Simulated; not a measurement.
# Ti2P2: results and run times by method

Ti2P2 has 4 atoms, and is taken here as neutral and with spin multiplicity 1. A run at the PBE0-D4/def2-TZVP level (164 basis functions) took 4.6 s, on 4 threads of an Arm Neoverse V2, building on an earlier run. Every run below took under ten seconds.

Neighbour distances: Ti–Ti 2.07 Å, Ti–P 2.32 to 2.42 Å, P–P 2.11 Å. Single points, run with an electronic-structure code. Settings: def2-TZVP (164 functions); no search from other starts; started from an earlier run. Each run used 4 threads of an Arm Neoverse V2.

| Method | Energy (hartree) | HOMO–LUMO gap (eV) | Dipole (D) | Wall time | Notes |
| --- | --- | --- | --- | --- | --- |
| PBE-D4 | −2380.84841 | 0.16 | 3.16 | 2.2 s | also forces |
| revPBE-D4 | −2381.27919 | 0.17 | – | 2.1 s |  |
| r²SCAN-D4 | −2381.44821 | 0.34 | – | 4.8 s |  |
| PBE0-D4 | −2380.88285 | 1.78 | – | 4.6 s |  |
| r²SCANh-D4 | −2381.40451 | 0.95 | – | 7.0 s |  |

No ratio to PBE-D4 is drawn for r²SCAN-D4, PBE0-D4 or r²SCANh-D4, since the runs differ in settings.

The PBE0-D4 run was launched with `dft run in.yaml --threads 4 --pin off --events-out ev --progress --plain --max-ram 4787MiB`.

Times are wall-clock times, each measured once on a shared host, where other jobs can slow it. The times of the program are those of a development build of December 2026. Results belong to these settings; their convergence is not shown here.
